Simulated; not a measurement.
# The cost of calculations on Si2Se4

Si2Se4 has 6 atoms, and is taken here as neutral and with spin multiplicity 1. A run at the CCSD(T)/def2-SVP level (164 basis functions) took 65 s, on 4 threads of an Arm Neoverse V2, building on an earlier run. Every run below took under five minutes.

Neighbour distances: Si–Se 2.07 to 2.28 Å. Single points, computed with an electronic-structure code. Settings: no search from other starts. Each one ran with 4 threads of an Arm Neoverse V2.

| Method | Basis | Energy (hartree) | Correlation energy (hartree) | HOMO–LUMO gap (eV) | Wall time | Notes |
| --- | --- | --- | --- | --- | --- | --- |
| LDA | def2-TZVP (266 functions) | −10169.46723 | – | 2.55 | 2.7 s | started from an earlier run |
| PBE-D4 | def2-TZVP (266 functions) | −10183.70592 | – | 2.59 | 4.8 s | started from an earlier run |
| r²SCAN-D4 | def2-TZVP (266 functions) | −10185.32543 | – | 2.90 | 12 s | started from an earlier run |
| HF | 6-31G (134 functions) | −10175.77940 | – | 8.78 | 2.4 s |  |
| B3LYP-D4 | 6-31G (134 functions) | −10183.96171 | – | 3.55 | 3.8 s |  |
| PBE0-D4 | def2-TZVP (266 functions) | −10184.05254 | – | 4.28 | 25 s | started from an earlier run; also forces |
| ωB97X-V | def2-TZVP (266 functions) | −10184.41327 | – | 8.29 | 29 s | started from an earlier run |
| MP2 | def2-TZVP (266 functions) | −10178.70360 | −1.27070 | – | 15 s | 46 frozen orbitals; started from an earlier run |
| RPA@PBE | def2-TZVP (266 functions) | −10179.22460 | −1.89780 | – | 13 s | 46 frozen orbitals; started from an earlier run |
| CCSD(T) | def2-SVP (164 functions) | −10177.16448 | −1.13401 | – | 65 s | 46 frozen orbitals; started from an earlier run |

On like hardware and at like settings, B3LYP-D4/6-31G took about 1.6 times as long as HF/6-31G. No ratio to HF/6-31G is drawn for the other higher levels, since the runs differ in settings.

The CCSD(T)/def2-SVP run was launched with `dft run in.yaml --threads 4 --pin off --events-out ev --progress --plain --max-ram 4787MiB`.

Times are wall-clock times, each measured once on a shared host, where other jobs can slow it. The times of the program are those of a development build of December 2026. The results hold for the settings shown, and need not be converged.
